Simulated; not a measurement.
# What PBE and CCSD(T) cost for SbAs2

SbAs2 has 3 atoms, and is taken here with a charge of +1 and with spin multiplicity 1. A run at the CCSD(T)/def2-TZVPP level (146 basis functions) needed 12 s, on 4 threads of an Arm Neoverse V2, building on an earlier run.

Neighbour distances: Sb–As 2.53 Å, As–As 2.32 Å. Single points, run with an electronic-structure code. Settings: no search from other starts. Each one ran with 4 threads of an Arm Neoverse V2.

| Method | Basis | Energy (hartree) | Correlation energy (hartree) | HOMO–LUMO gap (eV) | Wall time | Notes |
| --- | --- | --- | --- | --- | --- | --- |
| LDA | def2-TZVP (146 functions) | −4704.86707 | – | 1.91 | 0.75 s | core potential; started from an earlier run |
| PBE-D4 | def2-TZVP (146 functions) | −4711.13064 | – | 1.97 | 1.2 s | core potential; started from an earlier run |
| r²SCAN-D4 | def2-TZVP (146 functions) | −4711.86075 | – | 2.22 | 3.5 s | core potential; started from an earlier run; also forces |
| HF | STO-3G (63 functions) | −10669.80907 | – | 8.86 | 0.40 s |  |
| B3LYP-D4 | def2-TZVP (146 functions) | −4711.95557 | – | 3.21 | 2.3 s | core potential; started from an earlier run |
| HSE06-D4 | def2-TZVP (146 functions) | −4711.25785 | – | 2.87 | 2.4 s | core potential; started from an earlier run |
| PBE0-D4 | def2-TZVP (146 functions) | −4711.25500 | – | 3.62 | 2.2 s | core potential; started from an earlier run |
| MP2 | def2-TZVP (146 functions) | −4708.28269 | −0.82830 | – | 2.4 s | 22 frozen orbitals; core potential; started from an earlier run |
| RPA@PBE | def2-TZVP (146 functions) | −4708.55791 | −1.15826 | – | 3.0 s | 22 frozen orbitals; core potential; started from an earlier run |
| CCSD(T) | def2-TZVPP (146 functions) | −4708.29783 | −0.84344 | – | 12 s | 22 frozen orbitals; core potential; started from an earlier run |

No ratio to PBE-D4/def2-TZVP is drawn for the higher levels, because of different settings or a start from an earlier run.

The CCSD(T)/def2-TZVPP run was launched with `dft run in.yaml --threads 4 --pin off --events-out ev --progress --plain --max-ram 3916MiB`.

Times are wall-clock times, each measured once on a shared host, where other jobs can slow it. The times of the program are those of a development build of December 2026. Results belong to these settings; their convergence is not shown here.
